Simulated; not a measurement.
# Cs2F2: results and run times by method

Cs2F2 has 4 atoms, and is taken here as neutral and with spin multiplicity 3, which need not be its ground state. A run at the CCSD(T)/def2-TZVPP level (134 basis functions) took 90 s, on 4 threads of an Arm Neoverse V2, building on an earlier run. Every run below took under five minutes.

Neighbour distances: Cs–Cs 4.57 Å, Cs–F 2.81 Å. Single points, computed with an electronic-structure code. Settings: unrestricted; core potential; started from an earlier run. Hardware for each run: 4 threads of an Arm Neoverse V2.

| Method | Basis | Energy (hartree) | Correlation energy (hartree) | Wall time | Notes |
| --- | --- | --- | --- | --- | --- |
| LDA | def2-TZVP (120 functions) | −238.68644 | – | 1.1 s | no search from other starts |
| PBE-D4 | def2-TZVP (120 functions) | −239.92356 | – | 1.9 s | no search from other starts |
| B97M-V | def2-TZVP (120 functions) | −240.04193 | – | 11 s | no search from other starts |
| r²SCAN-D4 | def2-TZVP (120 functions) | −240.03032 | – | 4.8 s | no search from other starts |
| HF | def2-TZVP (120 functions) | −238.66627 | – | 1.6 s | no search from other starts |
| PBE0-D4 | def2-TZVP (120 functions) | −239.89270 | – | 7.0 s |  |
| ωB97X-V | def2-TZVP (120 functions) | −239.98308 | – | 9.5 s | no search from other starts |
| MP2 | def2-TZVP (120 functions) | −239.36863 | −0.70236 | 1.6 s | 2 frozen orbitals; no search from other starts |
| RPA@PBE | def2-TZVP (120 functions) | −239.73848 | −1.12072 | 3.0 s | 2 frozen orbitals; no search from other starts |
| CCSD(T) | def2-TZVPP (134 functions) | −239.51185 | −0.84485 | 90 s | 2 frozen orbitals; no search from other starts |

No ratio to PBE-D4/def2-TZVP is drawn for the higher levels, because of different settings or a start from an earlier run.

The CCSD(T)/def2-TZVPP run was launched with `dft run in.yaml --threads 4 --pin off --events-out ev --progress --plain --max-ram 3916MiB`.

Times are wall-clock times, each measured once on a host shared with other jobs, which makes it rough. The times of the program are those of a development build of December 2026. Unless noted, its times include a search for a lower state from other starts. Results belong to these settings; their convergence is not shown here.
